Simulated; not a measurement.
# The cost of calculations on RbAlF4

The system is a periodic cell of composition RbAlF4. A run at the HSE06 level (24 atoms, 2×2×4 k mesh) took 4.7 min, on 6 threads of an Intel Xeon Platinum 8488C (Sapphire Rapids). Every run below took under five minutes.

Cell: 24 atoms, space group Pmmn, edges of 7.227, 7.241 and 6.256 Å, angles of 90°, 13.64 Å³ per atom. Single points with forces, stress, DOS, Bader charges, populations and fields on a grid, run with an electronic-structure code. Settings: no spin polarisation. Each run used 6 threads of an Intel Xeon Platinum 8488C (Sapphire Rapids).
- r²SCAN (plane waves to 500 eV with PAW (an earlier set); 4×4×6 mesh; also bands on a path): 98 s; gap 8.24 eV, pressure 0.0 GPa, largest force 0.007 eV/Å
- HSE06 (plane waves to 420 eV with PAW (an earlier set); 2×2×4 mesh; also bands on a path): 4.7 min; gap 9.57 eV, pressure 1.0 GPa, largest force 0.104 eV/Å
- PBE0 (plane waves to 420 eV with PAW (an earlier set); 2×2×4 mesh): 2.6 min; gap 10.34 eV, pressure 0.9 GPa, largest force 0.106 eV/Å

No ratio to r²SCAN is drawn for HSE06 or PBE0, since the runs differ in settings.

Starting cell: 24 atoms, space group Pmmn, edges of 7.207, 7.212 and 6.240 Å, angles of 90°, 13.51 Å³ per atom. Relaxation of cell and atoms, run with an electronic-structure code. Settings: plane waves to 500 eV with PAW (an earlier set); a 4×4×4 k mesh; no spin polarisation. r²SCAN took 2.4 min on 6 threads of an Intel Xeon Platinum 8488C (Sapphire Rapids). Result: relaxed volume 13.64 Å³/atom, gap 8.24 eV.

The HSE06 run was launched with `dft run input.yaml --threads 6 --pin off --max-ram 14336MiB --backend cpu --events-out ev --progress --plain --runs-dir out`.

Times are wall-clock times, each measured once on a host shared with other jobs, which makes it rough. The program was a development build of December 2026, and later builds may differ in speed. Gaps are read on the k mesh, which can miss the band edges. Results belong to these settings; their convergence is not shown here.
